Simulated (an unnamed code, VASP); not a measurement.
# B32SnAs31 at 2 levels of theory: results, times and hardware

The system is a supercell of composition B32SnAs31 with a charge of −1 per cell. A run at the HSE06 level (64 atoms, 1×1×1 shifted k mesh) took 18 s in the unnamed code, on one NVIDIA GB200 GPU and 8 threads of an Arm Neoverse V2.

Cell: 64 atoms, edges of 9.536 Å, angles of 90°, 13.55 Å³ per atom. Single point with forces, populations and analysis of states, computed with the unnamed code. Settings: plane waves to 420 eV with PAW; a 1×1×1 shifted k mesh; no spin polarisation; symmetry off. HSE06 took 18 s on one NVIDIA GB200 GPU and 8 threads of an Arm Neoverse V2. Result: largest force 0.016 eV/Å.

At one k point in this cell, the results of HSE06 may be off.

The cell is the same as above. Single point with forces and stress, run with VASP 6.6.1. Settings: plane waves to 420 eV with PAW (As, B, Sn_d); a 1×1×1 shifted k mesh; no spin polarisation; symmetry off. PBEsol result: largest force 0.055 eV/Å.

The HSE06 run was launched with `dft run in.yaml --threads 8 --pin off --max-ram 118750MiB --runs-dir r --events-out ev --progress --plain --backend cuda --devices 0, --max-vram 170GiB`.

Times are wall-clock times, each measured once on a shared host, where other jobs can slow it. Other jobs may have used the GPU too. The times of the unnamed code are those of a development build of December 2026. The results hold for the settings shown, and need not be converged.
